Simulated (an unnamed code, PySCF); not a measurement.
# How long does CCSD(T) take for C4H2ClFN2?

C4H2ClFN2 (SMILES Fc1nccnc1Cl) has 10 atoms, and is taken here as neutral and with spin multiplicity 1. A run at the CCSD(T)/def2-SVP level (126 basis functions) needed 27 s in the unnamed code, on 2 threads of an Arm Neoverse V2.

Neighbour distances include: C–Cl 1.71 Å, C–F 1.33 Å, C–N 1.31 to 1.33 Å, C–C 1.38 to 1.40 Å. TDDFT calculations with polarisability, computed with PySCF 2.14.0 (with in-house routines). Settings: density fitting. Each run used 1 thread of an Arm Neoverse V1.

| Method | Basis | Lowest singlet excitation (eV) | HOMO–LUMO gap (eV) | Notes |
| --- | --- | --- | --- | --- |
| LDA | def2-SVPD (186 functions) | 4.01 | 3.72 | 6 singlets |
| B3LYP | STO-3G (46 functions) | 4.48 | 5.82 | 3 singlets and 2 triplets; Tamm–Dancoff |
| PBE0 | def2-SVPD (186 functions) | 4.54 | 5.89 | 6 singlets and 2 triplets; also fields on a grid |

No ratio to LDA/def2-SVPD is drawn for B3LYP/STO-3G or PBE0/def2-SVPD, since the runs differ in settings.

Another geometry was used too. Neighbour distances include: C–Cl 1.73 Å, C–F 1.32 Å, C–N 1.31 to 1.34 Å, C–C 1.39 to 1.41 Å. Single points, run with the unnamed code. Hardware for each run: 2 threads of an Arm Neoverse V2.

| Method | Basis | Energy (hartree) | Correlation energy (hartree) | Wall time | Notes |
| --- | --- | --- | --- | --- | --- |
| MP2 | def2-TZVPP (287 functions) | −822.04207 | −1.44114 | 10 s | 12 frozen orbitals |
| CCSD(T) | def2-SVP (126 functions) | −821.23704 | −1.21750 | 27 s | 12 frozen orbitals |

No ratio is drawn from the two times, since the runs differ in settings.

Another geometry was used too. Neighbour distances include: C–Cl 1.71 Å, C–F 1.33 Å, C–N 1.31 to 1.33 Å, C–C 1.38 to 1.41 Å. Single point, computed with the unnamed code. Settings: def2-SVP (126 functions); no search from other starts. r²SCAN-D4 took 2.4 s on 2 threads of an Arm Neoverse V2. Result: energy −822.53100 hartree.

The CCSD(T)/def2-SVP run was launched with `dft run input.yaml --threads 2 --pin off --max-ram 4350MiB --events-out events.jsonl --progress --plain --runs-dir runs`.

Each time is the wall time of a single run on a shared host, where other jobs can slow it. The times of the unnamed code are those of a development build of December 2026. Unless noted, its times include a search for a lower state from other starts. The results hold for the settings shown, and need not be converged.
